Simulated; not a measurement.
# The cost of calculations on C2H8MgSn

C2H8MgSn has 12 atoms, and is taken here as neutral and with spin multiplicity 1. A run at the r²SCAN-D4/def2-SVP level (112 basis functions) took 2.6 s, on 2 threads of an Arm Neoverse V1. Every run below took under ten seconds.

Neighbour distances include: Sn–C 2.27 Å, C–C 1.53 Å, Sn–H 1.81 Å, Mg–H 1.63 Å. No bond of normal length joins C2H6Sn and MgH2, which come within 2.39 Å. Single points, run with an electronic-structure code. Each run used 2 threads of an Arm Neoverse V1.
- r²SCAN-D4 (def2-SVP, 112 functions; no search from other starts; core potential): 2.6 s; energy −495.18100 hartree
- HF (STO-3G, 54 functions): 0.46 s; energy −6239.75751 hartree

No cost ratio is given, since the runs differ in settings.

The r²SCAN-D4/def2-SVP run was launched with `dft run input.yaml --threads 2 --pin off --max-ram 4350MiB --events-out events.jsonl --progress --plain --runs-dir runs`.

Times are wall-clock times, each measured once on a shared host, where other jobs can slow it. The program was a development build of December 2026, and later builds may differ in speed. Unless noted, its times include a search for a lower state from other starts. Results belong to these settings; their convergence is not shown here.
